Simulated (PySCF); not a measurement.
C5H10O2Si at 2 levels of theory: results, times and hardware

C5H10O2Si (SMILES C=C(C)[SiH]1OCCO1) has 18 atoms, and is taken here as neutral and with spin multiplicity 1. A TDDFT calculation at the PBE0/def2-SVPD level (250 basis functions) needed 70 s in PySCF, on 1 thread of an Intel Xeon Platinum 8259CL (Cascade Lake).

Neighbour distances include: Si–O 1.64 to 1.65 Å, Si–C 1.88 Å, C–O 1.40 Å, C–C 1.33 to 1.54 Å. TDDFT calculation with polarisability, computed with PySCF 2.14.0 (with in-house routines). Settings: def2-SVPD (250 functions); density fitting. PBE0 (3 singlets and 2 triplets) took 70 s on 1 thread of an Intel Xeon Platinum 8259CL (Cascade Lake). Result: lowest singlet excitation 6.09 eV, HOMO–LUMO gap 7.28 eV.

Neighbour distances include: Si–O 1.64 to 1.65 Å, Si–C 1.88 Å, C–O 1.40 Å, C–C 1.33 to 1.54 Å. TDDFT calculation with polarisability, run with PySCF 2.14.0 (with in-house routines). Settings: def2-SVPD (250 functions); density fitting. KT2 (3 singlets and 2 triplets) took 68 s on 1 thread of an Arm Neoverse V1. Result: lowest singlet excitation 5.08 eV, HOMO–LUMO gap 5.02 eV.

Times are wall-clock times, each measured once on a shared host, where other jobs can slow it. Results belong to these settings; their convergence is not shown here.
